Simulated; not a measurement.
# How long does CCSD(T) take for MoH2O2Cl3F?

MoH2O2Cl3F has 9 atoms, and is taken here as neutral and with spin multiplicity 1. A run at the CCSD(T)/def2-SVP level (137 basis functions) took 83 s, on 2 threads of an Arm Neoverse V1. Every run below took under five minutes.

Neighbour distances include: Mo–Cl 2.29 to 2.38 Å, Mo–F 1.84 Å, Mo–O 1.85 to 1.86 Å, O–Cl 1.66 Å. Single points, computed with an electronic-structure code. Settings: core potential. Each one ran with 2 threads of an Arm Neoverse V1.
- MP2 (def2-TZVPP, 303 functions; 18 frozen orbitals): 19 s; energy −1698.40350 hartree, correlation energy −1.92855 hartree
- CCSD(T) (def2-SVP, 137 functions; 18 frozen orbitals): 83 s; energy −1697.11664 hartree, correlation energy −1.47477 hartree

No ratio is drawn from the two times, since the runs differ in settings.

Another geometry was used too. Neighbour distances include: Mo–Cl 2.21 to 2.22 Å, Mo–F 1.86 Å, Mo–O 1.76 to 1.81 Å, O–Cl 1.62 Å. Single point, run with an electronic-structure code. Settings: def2-SVP (137 functions); no search from other starts; core potential. r²SCAN-D4 took 6.0 s on 2 threads of an Arm Neoverse V1. Result: energy −1699.55812 hartree, HOMO–LUMO gap 2.76 eV.

The CCSD(T)/def2-SVP run was launched with `dft run input.yaml --threads 2 --pin off --max-ram 6090MiB --events-out events.jsonl --progress --plain --runs-dir runs`.

Each time is the wall time of a single run on a host shared with other jobs, which makes it rough. The program was a development build of December 2026, and later builds may differ in speed. Unless noted, its times include a search for a lower state from other starts. Results belong to these settings; their convergence is not shown here.
